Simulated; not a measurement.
# The cost of calculations on Yb4OCl6

The system is a periodic cell of composition Yb4OCl6. A run at the r²SCAN level (22 atoms, 3×3×3 k mesh) took 1.7 min, on 1 thread of an Intel Xeon 6975P-C (Granite Rapids).

Cell: 22 atoms, space group P6_3mc, edges of 9.146, 9.146 and 6.894 Å, angles of 90°, 90° and 120°, 22.70 Å³ per atom. Single points with forces, stress, populations and field gradients, run with an electronic-structure code. Settings: a 3×3×3 k mesh. Each one ran with 1 thread of an Intel Xeon 6975P-C (Granite Rapids).
- PBE+SOC (plane waves to 420 eV with fully relativistic PAW; noncollinear spin): 17 min; gap 0.08 eV, pressure 0.0 GPa, largest force 0.036 eV/Å
- r²SCAN (plane waves to 500 eV with PAW; no spin polarisation; also fields on a grid): 1.7 min; gap 0.82 eV, pressure −1.5 GPa, largest force 0.065 eV/Å

No cost ratio is given, since the runs differ in settings.

The r²SCAN run was launched with `dft run input.yaml --threads 1 --pin off --max-ram 3072MiB --backend cpu --events-out ev --progress --plain --runs-dir out`.

Each time is the wall time of a single run on a host shared with other jobs, which makes it rough. The times of the program are those of a development build of December 2026. With spin, its times can include a search for a lower state. Gaps are read on the k mesh, which can miss the band edges. Results belong to these settings; their convergence is not shown here.
